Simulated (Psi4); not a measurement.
ZnH2S: results and run times by method

ZnH2S (SMILES [SH][ZnH]) has 4 atoms, and is taken here as neutral and with spin multiplicity 3, which need not be its ground state. A run at the CCSD(T)/def2-SVPD level (77 basis functions) took 2.3 min in Psi4, on 1 thread of an Intel Xeon Platinum 8375C (Ice Lake). Every run below took under five minutes.

Neighbour distances: Zn–S 2.17 Å, Zn–H 1.53 Å, S–H 1.34 Å. Single points, computed with Psi4 1.11. Settings: unrestricted.

Method   Basis                     Energy (hartree)  Correlation energy (hartree)  Dipole (D)  Wall time  Hardware                                             Notes
BLYP     def2-SVPD (77 functions)  −2178.31953       –                             1.23        23 s       1 thread, Intel Xeon Platinum 8259CL (Cascade Lake)
PBE      def2-SVPD (77 functions)  −2177.79856       –                             1.99        30 s       1 thread, Intel Xeon Platinum 8259CL (Cascade Lake)
TPSS     def2-SVPD (77 functions)  −2178.28234       –                             2.55        67 s       1 thread, Intel Xeon Platinum 8259CL (Cascade Lake)
r²SCAN   def2-SVPD (77 functions)  −2178.20758       –                             3.01        58 s       1 thread, Intel Xeon Platinum 8259CL (Cascade Lake)
HF       3-21G (44 functions)      −2165.50945       –                             6.13        3.6 s      1 thread, Intel Xeon Platinum 8259CL (Cascade Lake)
BHLYP    def2-SVPD (77 functions)  −2178.20229       –                             2.18        31 s       1 thread, Intel Xeon Platinum 8259CL (Cascade Lake)
HSE06    def2-SVPD (77 functions)  −2177.87516       –                             2.42        87 s       1 thread, Intel Xeon Platinum 8259CL (Cascade Lake)
PBE0     def2-SVPD (77 functions)  −2177.85589       –                             2.58        34 s       1 thread, Intel Xeon Platinum 8259CL (Cascade Lake)  also forces
CCSD(T)  def2-SVPD (77 functions)  −2176.50122       −0.52366                      –           2.3 min    1 thread, Intel Xeon Platinum 8375C (Ice Lake)       10 frozen orbitals

At the same numerical settings on the same kind of machine, TPSS/def2-SVPD took about 3.0 times as long as BLYP/def2-SVPD, and BHLYP/def2-SVPD about 1.4 times. No ratio to BLYP/def2-SVPD is drawn for the other higher levels, since the runs differ in hardware or settings. The T1 diagnostic reaches 0.081, so coupled cluster is less dependable here than usual.

The CCSD(T)/def2-SVPD run was launched with:
    psi4 --qcschema job.json -n 1 --memory 1600MB

Times are wall-clock times, each measured once on a host shared with other jobs, which makes it rough. Results belong to these settings; their convergence is not shown here.
